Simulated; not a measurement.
# How long does r²SCAN take for K2SnO3?

The system is a crystal of composition K2SnO3. A run at the r²SCAN level (12 atoms, 6×6×6 k mesh) finished in 50 s, on 1 thread of an Intel Xeon 6975P-C (Granite Rapids). Every run below took under a minute.

Cell: 12 atoms, space group C2/m, edges of 5.898, 5.898 and 6.598 Å, angles of 98.9°, 98.9° and 119.9°, 15.76 Å³ per atom. Single points with forces and stress, computed with an electronic-structure code. Settings: no spin polarisation. Each run used 1 thread of an Intel Xeon 6975P-C (Granite Rapids).
- PBE (plane waves to 420 eV with PAW; 4×4×2 mesh): 4.9 s; gap 2.14 eV, pressure 0.0 GPa, largest force 0.005 eV/Å
- r²SCAN (plane waves to 500 eV with PAW; 6×6×6 mesh): 50 s; gap 2.65 eV, pressure −4.2 GPa, largest force 0.364 eV/Å

No cost ratio is given, since the runs differ in settings.

The r²SCAN run was launched with `dft run input.yaml --threads 1 --pin off --max-ram 2560MiB --backend cpu --events-out ev --progress --plain --runs-dir out`.

Times are wall-clock times, each measured once on a host shared with other jobs, which makes it rough. The program was a development build of December 2026, and later builds may differ in speed. Gaps are read on the k mesh, which can miss the band edges. The results hold for the settings shown, and need not be converged.
